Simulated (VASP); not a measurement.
# BN: convergence, piezoelectric tensors

BN, F-43m (no. 216), 2 atoms in the cell. PBEsol, piezoelectric tensors; PAW potentials N, B (PBE set). VASP 6.6.1.

Wanted: relaxed-ion piezoelectric stress constants within 0.03 C/m²; bulk modulus within 2 %; static dielectric constant, mean within 3 %.

Geometry: relaxed with this functional.

POSCAR:
```
BN
1.0
    0.0000000000      1.8034609035      1.8034609035
    1.8034609035      0.0000000000      1.8034609035
    1.8034609035      1.8034609035      0.0000000000
N B
1 1
Direct
    0.2500000000      0.2500000000      0.2500000000
    0.0000000000      0.0000000000      0.0000000000
```

The series start from k mesh: 12x12x12; Plane-wave cutoff (eV): 600; SCF threshold (eV): 1e-8; Precision mode: Accurate; Method: LEPSILON. Each series keeps the choices made before it, and each single choice may use up half of a tolerance.

On the elastic constants: by a convention, VASP's IBRION = 6 tables leave the cell's pressure out of the nine constants of the upper-left block (C11, C12, …, C33), while the moduli follow from the slopes of stress against strain, which include it. A cell that was relaxed at other settings is under some stress, which a low cutoff or a coarse mesh can make large. So each run's own pressure, from the first "in kB" line of its OUTCAR, was added to those nine before the moduli below were worked out. For the runs in the tables it lies between −6.3 and 0.33 GPa (negative under tension).

## k mesh

| k mesh | Relaxed-ion piezoelectric stress constants (C/m²) | Bulk modulus (GPa) | Static dielectric constant, mean | Time (s) |
|---|---|---|---|---|
| 6x6x6 | -0.769 | 386.8 | 7.028 | 42 |
| 8x8x8 | -0.761 | 386.6 | 6.907 | 62 |
| 10x10x10 | -0.760 | 386.6 | 6.89 | 96 |
| 12x12x12 | -0.760 | 386.6 | 6.887 | 155 |
| 14x14x14 (reference) | -0.760 | 386.6 | 6.887 | 182 |

## Plane-wave cutoff (eV)

| Plane-wave cutoff (eV) | Relaxed-ion piezoelectric stress constants (C/m²) | Bulk modulus (GPa) | Static dielectric constant, mean | Time (s) |
|---|---|---|---|---|
| 400 | -0.734 | 422.3 | 6.888 | 44 |
| 460 | -0.751 | 398.6 | 6.9 | 44 |
| 520 | -0.757 | 387.8 | 6.908 | 56 |
| 600 | -0.761 | 386.6 | 6.907 | 62 |
| 720 | -0.760 | 389.1 | 6.909 | 68 |
| 840 (reference) | -0.761 | 388.9 | 6.911 | 71 |

## SCF threshold (eV)

| SCF threshold (eV) | Relaxed-ion piezoelectric stress constants (C/m²) | Bulk modulus (GPa) | Static dielectric constant, mean | Time (s) |
|---|---|---|---|---|
| 1e-5 | -0.752 | 390.1 | 6.91 | 38 |
| 1e-6 | -0.757 | 388.2 | 6.909 | 41 |
| 1e-7 | -0.757 | 387.8 | 6.909 | 52 |
| 1e-8 (reference) | -0.757 | 387.8 | 6.908 | 56 |

## Precision mode

| Precision mode | Relaxed-ion piezoelectric stress constants (C/m²) | Bulk modulus (GPa) | Static dielectric constant, mean | Time (s) |
|---|---|---|---|---|
| Accurate | -0.752 | 390.1 | 6.91 | 38 |
| Normal | -0.752 | 389.8 | 6.91 | 24 |
| Single | -0.752 | 390 | 6.912 | 36 |

## Method

| Method | Relaxed-ion piezoelectric stress constants (C/m²) | Bulk modulus (GPa) | Static dielectric constant, mean | Time (s) |
|---|---|---|---|---|
| LEPSILON | -0.752 | 389.8 | 6.91 | 24 |
| LEPSILON with LPEAD | -0.752 | 389.8 | 6.883 | 26 |
| LCALCEPS | -0.220 | 389.8 | 3.437 | 59 |

## Question

The rows run from the loosest to the tightest (no order: precision mode, method). For each series: choose the loosest value from which every tighter one stays within half of the tolerance; where there is no order, keep the first row unless others stay within half of the tolerance and take at least 30 % less time, and then take the fastest.

## Answer

- k mesh: 8x8x8
- Plane-wave cutoff (eV): 520
- SCF threshold (eV): 1e-5
- Precision mode: Normal
- Method: LEPSILON

## All choices together

| Input | Relaxed-ion piezoelectric stress constants (C/m²) | Bulk modulus (GPa) | Static dielectric constant, mean | Time (s) |
|---|---|---|---|---|
| program defaults, KSPACING-like mesh of 0.5 per A (naive) | -0.710 | 423.6 | 6.849 | 15 |
| chosen settings | -0.752 | 389.8 | 6.91 | 24 |
| reference settings throughout | -0.760 | 388.9 | 6.891 | 269 |

The tolerance is met.

## The input

INCAR:
```
PREC = Normal
ENCUT = 520
EDIFF = 1E-5
ISMEAR = 0
SIGMA = 0.02
LREAL = False
LASPH = True
ALGO = Normal
NELM = 120
LWAVE = False
LCHARG = False
GGA = PS
LEPSILON = True
IBRION = 6
NFREE = 2
POTIM = 0.015
NSW = 1
ISIF = 3
KPAR = 4
```

KPOINTS:
```
Automatic mesh
0
Gamma
  8 8 8
  0 0 0
```

Commands:
```
cat potpaw_PBE.64/N/POTCAR potpaw_PBE.64/B/POTCAR > POTCAR
mpirun -np 4 vasp_std > vasp.out
```

The chosen input took VASP 6.6.1 24 s on 4 cores (Intel Xeon Platinum 8488C (Sapphire Rapids)), a shared host.

## An input that fails: IBRION = 8, for which VASP prints no elastic tensor

It runs to its end, but its output holds no elastic tensor.

Changes against the starting input:
```
- IBRION = 6
+ IBRION = 8
```
